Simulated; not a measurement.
# C4H8S2Si at 3 levels of theory: results, times and hardware

C4H8S2Si (SMILES CC#C[SiH](S)SC) has 15 atoms, and is taken here as neutral and with spin multiplicity 1. A run at the CCSD(T)/def2-SVP level (150 basis functions) finished in 32 s, on 4 threads of an Arm Neoverse V1. Every run below took under a minute.

Neighbour distances include: Si–S 2.15 to 2.17 Å, C–S 1.84 Å, Si–C 1.82 Å, C–C 1.22 to 1.46 Å. Single points, computed with an electronic-structure code. Each one ran with 4 threads of an Arm Neoverse V1.
- MP2 (def2-TZVPP, 362 functions; 19 frozen orbitals): 12 s; energy −1241.36212 hartree, correlation energy −1.12103 hartree
- CCSD(T) (def2-SVP, 150 functions; 19 frozen orbitals): 32 s; energy −1240.68648 hartree, correlation energy −1.00032 hartree

No ratio is drawn from the two times, since the runs differ in settings.

Another geometry was used too. Neighbour distances include: Si–S 2.15 Å, C–S 1.81 Å, Si–C 1.84 Å, C–C 1.21 to 1.44 Å. Single point, computed with an electronic-structure code. Settings: def2-SVP (150 functions); no search from other starts. r²SCAN-D4 took 2.4 s on 4 threads of an Arm Neoverse V1. Result: energy −1242.49181 hartree.

The CCSD(T)/def2-SVP run was launched with `dft run input.yaml --threads 4 --pin off --max-ram 7830MiB --events-out events.jsonl --progress --plain --runs-dir runs`.

Each time is the wall time of a single run on a host shared with other jobs, which makes it rough. The times of the program are those of a development build of December 2026. Unless noted, its times include a search for a lower state from other starts. Results belong to these settings; their convergence is not shown here.
